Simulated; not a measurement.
# CHSi3 at 3 levels of theory: results, times and hardware

CHSi3 (SMILES [Si]=C1[Si]=[SiH]1) has 5 atoms, and is taken here as neutral and with spin multiplicity 2. A run at the CCSD(T)/def2-SVP level (73 basis functions) needed 8.7 s, on 1 thread of an Arm Neoverse V1. Every run below took under a minute.

Neighbour distances: Si–Si 2.23 Å, Si–C 1.74 to 1.87 Å, Si–H 1.50 Å. Single points, computed with an electronic-structure code. Settings: unrestricted. Each one ran with 1 thread of an Arm Neoverse V1.
- MP2 (def2-TZVPP, 171 functions; 16 frozen orbitals): 20 s; energy −905.57811 hartree, correlation energy −0.44413 hartree
- CCSD(T) (def2-SVP, 73 functions; 16 frozen orbitals): 8.7 s; energy −905.21478 hartree, correlation energy −0.42652 hartree

No ratio is drawn from the two times, since the runs differ in settings.

Another geometry was used too. Neighbour distances: Si–Si 2.21 Å, Si–C 1.77 to 1.95 Å, Si–H 1.48 Å. Single point, run with an electronic-structure code. Settings: def2-SVP (73 functions); unrestricted; no search from other starts. r²SCAN-D4 took 4.8 s on 1 thread of an Arm Neoverse V1. Result: energy −906.63753 hartree.

The CCSD(T)/def2-SVP run was launched with `dft run input.yaml --threads 1 --pin off --max-ram 2610MiB --events-out events.jsonl --progress --plain --runs-dir runs`.

Times are wall-clock times, each measured once on a shared host, where other jobs can slow it. The times of the program are those of a development build of December 2026. Unless noted, its times include a search for a lower state from other starts. Results belong to these settings; their convergence is not shown here.
